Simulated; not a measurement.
# What PBE and CCSD(T) cost for HSeO2

HSeO2 has 4 atoms, and is taken here with a charge of −1 and with spin multiplicity 1. A run at the CCSD(T)/def2-TZVPPD level (154 basis functions) took 50 s, on 2 threads of an Arm Neoverse V1. Every run below took under a minute.

Neighbour distances: Se–O 1.86 Å, O–O 1.46 Å, O–H 0.97 Å. Single points, computed with an electronic-structure code. Settings: def2-TZVPPD (154 functions). Each run used 2 threads of an Arm Neoverse V1.

| Method | Energy (hartree) | Correlation energy (hartree) | HOMO–LUMO gap (eV) | Wall time | Notes |
| --- | --- | --- | --- | --- | --- |
| PBE-D4 | −2552.11314 | – | – | 1.7 s |  |
| r²SCAN-D4 | −2552.52833 | – | – | 4.0 s |  |
| B3LYP-D4 | −2552.65589 | – | – | 3.1 s |  |
| PBE0-D4 | −2552.16910 | – | 3.77 | 2.5 s |  |
| ωB97M-V | −2552.43799 | – | – | 9.5 s |  |
| CCSD(T) | −2550.92665 | −0.80803 | – | 50 s | 11 frozen orbitals |

With matching settings and hardware, r²SCAN-D4 took about 2.3 times as long as PBE-D4, ωB97M-V about 5.6 times and CCSD(T) about 29 times.

The CCSD(T) run was launched with `dft run in.yaml --threads 2 --pin off --events-out ev --progress --plain --max-ram 4352MiB`.

Times are wall-clock times, each measured once on a shared host, where other jobs can slow it. The program was a development build of December 2026, and later builds may differ in speed. Unless noted, its times include a search for a lower state from other starts. Results belong to these settings; their convergence is not shown here.
